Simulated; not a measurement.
# The cost of calculations on C4H7BGeS

C4H7BGeS (SMILES SB1C=C[C]([GeH3])=C1) has 14 atoms, and is taken here as neutral and with spin multiplicity 1. A run at the CCSD(T)/def2-SVP level (155 basis functions) took 2.1 min, on 2 threads of an Intel Xeon at 2.5 GHz (Skylake/Cascade Lake). Every run below took under five minutes.

Neighbour distances include: Ge–C 1.95 Å, B–S 1.78 Å, C–C 1.35 to 1.52 Å, B–C 1.58 Å. Single points, run with an electronic-structure code. Each one ran with 2 threads of an Intel Xeon at 2.5 GHz (Skylake/Cascade Lake).

| Method | Basis | Energy (hartree) | Correlation energy (hartree) | Wall time | Notes |
| --- | --- | --- | --- | --- | --- |
| MP2 | def2-TZVPP (343 functions) | −2654.34359 | −1.15622 | 52 s | 19 frozen orbitals |
| CCSD(T) | def2-SVP (155 functions) | −2653.65367 | −1.05993 | 2.1 min | 19 frozen orbitals |

No cost ratio is given, since the runs differ in settings.

Another geometry was used too. Neighbour distances include: Ge–C 1.94 Å, B–S 1.76 Å, C–C 1.34 to 1.49 Å, B–C 1.57 Å. Single point, computed with an electronic-structure code. Settings: def2-SVP (155 functions); no search from other starts. r²SCAN-D4 took 7.5 s on 2 threads of an Intel Xeon at 2.5 GHz (Skylake/Cascade Lake). Result: energy −2656.00017 hartree, HOMO–LUMO gap 2.32 eV.

The CCSD(T)/def2-SVP run was launched with `dft run input.yaml --threads 2 --pin off --max-ram 5220MiB --events-out events.jsonl --progress --plain --runs-dir runs`.

Times are wall-clock times, each measured once on a host shared with other jobs, which makes it rough. The program was a development build of December 2026, and later builds may differ in speed. Unless noted, its times include a search for a lower state from other starts. Results belong to these settings; their convergence is not shown here.
